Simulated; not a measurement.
# How long does r²SCAN take for NaLa?

The system is a crystal of composition NaLa. A run at the r²SCAN level (2 atoms, 5×5×3 k mesh) took 7.4 s, on 2 threads of an Arm Neoverse V1. Every run below took under a minute.

Cell: 2 atoms, space group P-6m2, edges of 3.606, 3.606 and 6.484 Å, angles of 90°, 90° and 120°, 36.51 Å³ per atom. Single points with forces, stress and bands on a path, computed with an electronic-structure code. Settings: no spin polarisation.
- BLYP (plane waves to 420 eV with PAW; 5×5×3 mesh): 4.0 s on 2 threads of an Arm Neoverse V1; no gap, pressure 1.0 GPa
- PBEsol (plane waves to 420 eV with PAW; 5×5×3 mesh): 3.9 s on 2 threads of an Arm Neoverse V1; no gap, pressure −0.9 GPa
- r²SCAN (plane waves to 500 eV with PAW; 5×5×3 mesh): 7.4 s on 2 threads of an Arm Neoverse V1; no gap, pressure 0.2 GPa
- r²SCAN (plane waves to 500 eV with PAW; 9×9×4 mesh; also band characters): 13 s on 2 threads of an Arm Neoverse V2; no gap, pressure 0.0 GPa

No ratio to BLYP is drawn for r²SCAN (5×5×3 mesh) or r²SCAN (9×9×4 mesh), since the runs differ in hardware or settings.

The r²SCAN (5×5×3 mesh) run was launched with `dft run input.yaml --threads 2 --pin off --max-ram 5632MiB --backend cpu --events-out ev --progress --plain --runs-dir out`.

Each time is the wall time of a single run on a shared host, where other jobs can slow it. The times of the program are those of a development build of December 2026. Some runs may not have reached the lowest state. Results belong to these settings; their convergence is not shown here.
